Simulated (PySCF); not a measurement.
# What revPBE and M06-L cost for C2H6Eu

C2H6Eu has 9 atoms, and is taken here with a charge of +1 and with spin multiplicity 1. A run at the M06-L level (91 basis functions) needed 6.1 s in PySCF, on 2 threads of an Intel Xeon 6975P-C (Granite Rapids), building on an earlier run. Every run below took under ten seconds.

Neighbour distances: Eu–C 2.29 Å, C–H 1.11 Å. Single points with forces, run with PySCF 2.14.0. Settings: Eu lcecp-1-SVP with ECP52, C def2-SVP, H def2-SVP (91 functions); density fitting; 6 f electrons in the core, outside the multiplicity; started from an earlier run. Each one ran with 2 threads of an Intel Xeon 6975P-C (Granite Rapids).

| Method | Energy (hartree) | HOMO–LUMO gap (eV) | Wall time |
| --- | --- | --- | --- |
| revPBE | −114.82491 | 2.77 | 4.5 s |
| M06-L | −114.80152 | 3.60 | 6.1 s |

No cost ratio is given, because of a start from an earlier run.

The M06-L run was launched with `OMP_NUM_THREADS=2 python run.py`.

Each time is the wall time of a single run on a host shared with other jobs, which makes it rough. The results hold for the settings shown, and need not be converged.
